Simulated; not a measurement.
Timings for NiCu31O16: PBE and r²SCAN

The system is a supercell of composition NiCu31O16 with a charge of +1 per cell. A run at the r²SCAN level (48 atoms, 2×2×2 k mesh) finished in 7.6 min, on 4 threads of an Arm Neoverse V2.

Cell: 48 atoms, edges of 8.520 Å, angles of 90°, 12.88 Å³ per atom. Single points with forces, stress, populations and field gradients, run with an electronic-structure code. Settings: a 2×2×2 k mesh; spin-polarised. Hardware for each run: 4 threads of an Arm Neoverse V2.

Method  Basis        Gap (eV)  Largest force (eV/Å)  Net moment (μB)  Wall time  Notes
PBE+U   PAW, 420 eV  none      1.233                 1.17             10 min     U = 6 eV on Ni; also fields on a grid
r²SCAN  PAW, 500 eV  none      0.298                 1.26             7.6 min

No ratio is drawn from the two times, since the runs differ in settings.

The r²SCAN run was launched with:
    dft run input.yaml --threads 4 --pin off --max-ram 10240MiB --backend cpu --events-out ev --progress --plain --runs-dir out

Each time is the wall time of a single run on a shared host, where other jobs can slow it. The times of the program are those of a development build of December 2026. With spin, its times can include a search for a lower state. Results belong to these settings; their convergence is not shown here.
